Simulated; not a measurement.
# Mg62Zn2Si32 at 2 levels of theory: results, times and hardware

The system is a supercell of composition Mg62Zn2Si32. A run at the HSE06 level (96 atoms, 1×1×1 shifted k mesh) took 40 s, on one NVIDIA GB200 GPU and 8 threads of an Arm Neoverse V2. Every run below took under a minute.

Cell: 96 atoms, edges of 12.649 Å, angles of 90°, 21.08 Å³ per atom. Single point with forces, populations and analysis of states, run with an electronic-structure code. Settings: plane waves to 420 eV with PAW; a 1×1×1 shifted k mesh; no spin polarisation; symmetry off. HSE06 took 40 s on one NVIDIA GB200 GPU and 8 threads of an Arm Neoverse V2. Result: gap 0.96 eV, largest force 0.095 eV/Å.

Starting cell: 96 atoms, edges of 12.649 Å, angles of 90°, 21.08 Å³ per atom. Its atoms' positions may differ from those above. Relaxation of the atoms, computed with an electronic-structure code. Further output: populations. Settings: plane waves to 420 eV with PAW; a 1×1×1 shifted k mesh; no spin polarisation; symmetry off. PBEsol took 4.3 s on one NVIDIA GB200 GPU and 8 threads of an Arm Neoverse V2. Result: gap 0.44 eV.

The HSE06 run was launched with `dft run in.yaml --threads 8 --pin off --max-ram 118750MiB --runs-dir r --events-out ev --progress --plain --backend cuda --devices 0, --max-vram 170GiB`.

Times are wall-clock times, each measured once on a shared host, where other jobs can slow it. Other jobs may have used the GPU too. The program was a development build of December 2026, and later builds may differ in speed. Gaps lie between the cell's highest filled and lowest empty level on the k mesh. The results hold for the settings shown, and need not be converged.
